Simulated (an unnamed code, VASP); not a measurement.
How long does r²SCAN take for B9CN9O?

The system is a slab of composition B9CN9O. A relaxation of the atoms at the r²SCAN level (20 atoms, 2×2×1 k mesh) needed 8.6 min in the unnamed code, on 2 threads of an Intel Xeon 6975P-C (Granite Rapids).

Starting cell: 20 atoms, edges of 7.530, 7.530 and 11.000 Å, angles of 90°, 90° and 120°. Relaxation of the atoms, run with the unnamed code. Settings: plane waves to 500 eV with PAW; a 2×2×1 k mesh; no spin polarisation. r²SCAN took 8.6 min on 2 threads of an Intel Xeon 6975P-C (Granite Rapids). Result: gap 4.34 eV.

Another structure of this composition, at the start: 20 atoms, edges of 7.530, 7.530 and 12.000 Å, angles of 90°, 90° and 120°. Relaxation of the atoms, computed with VASP 6.6.1. Settings: plane waves to 520 eV with PAW (B, C, N, O); a 2×2×1 k mesh; no spin polarisation; PBE. Result: gap 0.44 eV.

The r²SCAN run was launched with:
    dft run input.yaml --threads 2 --pin off --max-ram 5120MiB --backend cpu --events-out ev --progress --plain --runs-dir out

Times are wall-clock times, each measured once on a host shared with other jobs, which makes it rough. The unnamed code was a development build of December 2026, and later builds may differ in speed. Gaps lie between the cell's highest filled and lowest empty level on the k mesh. The results hold for the settings shown, and need not be converged.
